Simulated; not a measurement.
# What LDA and CCSD(T) cost for SiH3SeOF

SiH3SeOF (SMILES O[SiH](F)[SeH]) has 7 atoms, and is taken here as neutral and with spin multiplicity 1. A run at the CCSD(T)/def2-TZVPP level (194 basis functions) needed 29 s, on 2 threads of an Intel Xeon 6975P-C (Granite Rapids). Every run below took under a minute.

Neighbour distances include: Si–Se 2.27 Å, Si–F 1.59 Å, Si–O 1.63 Å, Se–H 1.47 Å. Single points, computed with an electronic-structure code. Hardware for each run: 2 threads of an Intel Xeon 6975P-C (Granite Rapids).

| Method | Basis | Energy (hartree) | Correlation energy (hartree) | HOMO–LUMO gap (eV) | Dipole (D) | Wall time | Notes |
| --- | --- | --- | --- | --- | --- | --- | --- |
| LDA | def2-TZVPP (194 functions) | −2862.39519 | – | 5.30 | – | 0.85 s |  |
| revPBE-D4 | def2-TZVPP (194 functions) | −2867.84817 | – | 5.33 | – | 1.2 s |  |
| B97M-V | def2-TZVPP (194 functions) | −2867.58643 | – | 5.85 | – | 4.3 s |  |
| r²SCAN-D4 | def2-TZVPP (194 functions) | −2868.04759 | – | 5.90 | 1.63 | 2.9 s | also forces |
| HSE06-D4 | def2-TZVPP (194 functions) | −2867.56982 | – | 6.61 | – | 2.1 s |  |
| PBE0-D4 | def2-TZVPP (194 functions) | −2867.58095 | – | 7.38 | – | 2.0 s |  |
| r²SCAN0-D4 | def2-TZVPP (194 functions) | −2868.01229 | – | 7.76 | – | 3.2 s |  |
| PBE-QIDH | def2-TZVPP (194 functions) | −2867.15791 | – | – | – | 3.5 s | 16 frozen orbitals |
| MP2 | def2-QZVPP (363 functions) | −2866.38129 | −1.24104 | – | – | 13 s | 16 frozen orbitals |
| RPA@PBE | def2-TZVPP (194 functions) | −2866.37521 | −1.36023 | – | – | 3.0 s | 16 frozen orbitals |
| CCSD(T) | def2-TZVPP (194 functions) | −2866.00574 | −0.93096 | – | – | 29 s | 16 frozen orbitals |

At the same numerical settings on the same kind of machine, PBE-QIDH/def2-TZVPP took about 2.8 times as long as revPBE-D4/def2-TZVPP, RPA@PBE/def2-TZVPP about 2.4 times and CCSD(T)/def2-TZVPP about 23 times. No ratio to revPBE-D4/def2-TZVPP is drawn for r²SCAN-D4/def2-TZVPP or MP2/def2-QZVPP, since the runs differ in settings.

The CCSD(T)/def2-TZVPP run was launched with `dft run in.yaml --threads 2 --pin off --events-out ev --progress --plain --max-ram 4352MiB`.

Times are wall-clock times, each measured once on a host shared with other jobs, which makes it rough. The times of the program are those of a development build of December 2026. Unless noted, its times include a search for a lower state from other starts. Results belong to these settings; their convergence is not shown here.
